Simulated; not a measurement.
C3H6BF: results and run times by method

C3H6BF (SMILES CC1BC1F) has 11 atoms, and is taken here as neutral and with spin multiplicity 1. A run at the CCSD(T)/def2-TZVPP level (239 basis functions) needed 2.2 min, on 4 threads of an Arm Neoverse V1. Every run below took under five minutes.

Neighbour distances include: C–F 1.38 Å, C–C 1.50 to 1.51 Å, B–C 1.52 to 1.53 Å, C–H 1.09 to 1.10 Å. Single points, computed with an electronic-structure code. Each run used 4 threads of an Arm Neoverse V1.

Method     Basis                       Energy (hartree)  Correlation energy (hartree)  HOMO–LUMO gap (eV)  Dipole (D)  Wall time  Notes
PBE-D4     def2-TZVPP (239 functions)  −242.34557        –                             3.36                1.98        2.3 s      also forces
r²SCAN-D4  def2-TZVPP (239 functions)  −242.50753        –                             3.99                2.05        4.4 s      also forces
PBE0-D4    def2-TZVPP (239 functions)  −242.36868        –                             5.77                –           3.1 s
ωB97M-V    def2-TZVPP (239 functions)  −242.53923        –                             10.06               2.08        11 s       also forces
ωB97X-V    def2-TZVPP (239 functions)  −242.56824        –                             10.42               –           7.5 s
B2PLYP     def2-TZVPP (239 functions)  −242.44529        –                             –                   –           5.5 s      5 frozen orbitals
MP2        def2-QZVPP (465 functions)  −242.15451        −0.91028                      –                   –           27 s       5 frozen orbitals
CCSD(T)    def2-TZVPP (239 functions)  −242.15270        −0.91934                      –                   –           2.2 min    5 frozen orbitals

With matching settings and hardware, r²SCAN-D4/def2-TZVPP took about 1.9 times as long as PBE-D4/def2-TZVPP, and ωB97M-V/def2-TZVPP about 4.5 times. No ratio to PBE-D4/def2-TZVPP is drawn for the other higher levels, since the runs differ in settings.

The CCSD(T)/def2-TZVPP run was launched with:
    dft run in.yaml --threads 4 --pin off --events-out ev --progress --plain --max-ram 10444MiB

Times are wall-clock times, each measured once on a host shared with other jobs, which makes it rough. The times of the program are those of a development build of December 2026. Unless noted, its times include a search for a lower state from other starts. The results hold for the settings shown, and need not be converged.
